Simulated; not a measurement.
# Timings for C2H4Li: HF and r²SCAN

C2H4Li has 7 atoms, and is taken here with a charge of +1 and with spin multiplicity 1. A run at the r²SCAN-D4/def2-SVP level (57 basis functions) finished in 0.58 s, on 2 threads of an Intel Xeon Platinum 8488C (Sapphire Rapids). Every run below took under ten seconds.

Neighbour distances: C–C 1.20 Å, C–H 1.05 to 1.06 Å, Li–H 1.77 Å. No bond of normal length joins C2H2, LiH and H, which come within 0.96 Å. Single points, computed with an electronic-structure code. Hardware for each run: 2 threads of an Intel Xeon Platinum 8488C (Sapphire Rapids).
- r²SCAN-D4 (def2-SVP, 57 functions; no search from other starts): 0.58 s; energy −85.65552 hartree
- HF (STO-3G, 19 functions): 0.08 s; energy −84.08880 hartree

No cost ratio is given, since the runs differ in settings.

The r²SCAN-D4/def2-SVP run was launched with `dft run input.yaml --threads 2 --pin off --max-ram 4350MiB --events-out events.jsonl --progress --plain --runs-dir runs`.

Times are wall-clock times, each measured once on a host shared with other jobs, which makes it rough. The program was a development build of December 2026, and later builds may differ in speed. Unless noted, its times include a search for a lower state from other starts. The results hold for the settings shown, and need not be converged.
